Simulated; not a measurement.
# What PBE and HSE06 cost for Ba8Zr8PO23

The system is a supercell of composition Ba8Zr8PO23 with a charge of −1 per cell. A run at the HSE06 level (40 atoms, 1×1×1 shifted k mesh) needed 31 s, on one NVIDIA H100 GPU and 2 threads of an AMD EPYC 7R13 (Zen 3). Every run below took under a minute.

Cell: 40 atoms, edges of 8.362 Å, angles of 90°, 14.62 Å³ per atom. Single points with forces, populations and analysis of states, computed with an electronic-structure code. Settings: a 1×1×1 shifted k mesh; no spin polarisation; symmetry off.
- PBE (plane waves to 420 eV with PAW): 26 s on 2 threads of an AMD EPYC 7R13 (Zen 3); gap 2.26 eV, largest force 0.100 eV/Å
- r²SCAN (plane waves to 500 eV with PAW): 44 s on 2 threads of an AMD EPYC 7R13 (Zen 3); gap 2.60 eV, largest force 0.175 eV/Å
- HSE06 (plane waves to 420 eV with PAW): 31 s on one NVIDIA H100 GPU and 2 threads of an AMD EPYC 7R13 (Zen 3); gap 3.30 eV, largest force 0.335 eV/Å
- PBE0 (plane waves to 420 eV with PAW): 26 s on one NVIDIA H100 GPU and 2 threads of an AMD EPYC 7R13 (Zen 3); gap 4.06 eV, largest force 0.340 eV/Å

No ratio to PBE is drawn for r²SCAN, HSE06 or PBE0, since the runs differ in hardware or settings. The gap is 1.04 eV wider with HSE06 than with PBE.

The HSE06 run was launched with `dft run in.yaml --threads 2 --pin off --max-ram 30400MiB --runs-dir r --events-out ev --progress --plain --backend cuda --devices 0, --max-vram 18GiB`.

Times are wall-clock times, each measured once on a host shared with other jobs, which makes it rough. Other jobs may have used the GPU too. The program was a development build of December 2026, and later builds may differ in speed. Gaps lie between the cell's highest filled and lowest empty level on the k mesh. The 1×1×1 mesh is coarse, and a denser one would cost more. The results hold for the settings shown, and need not be converged.
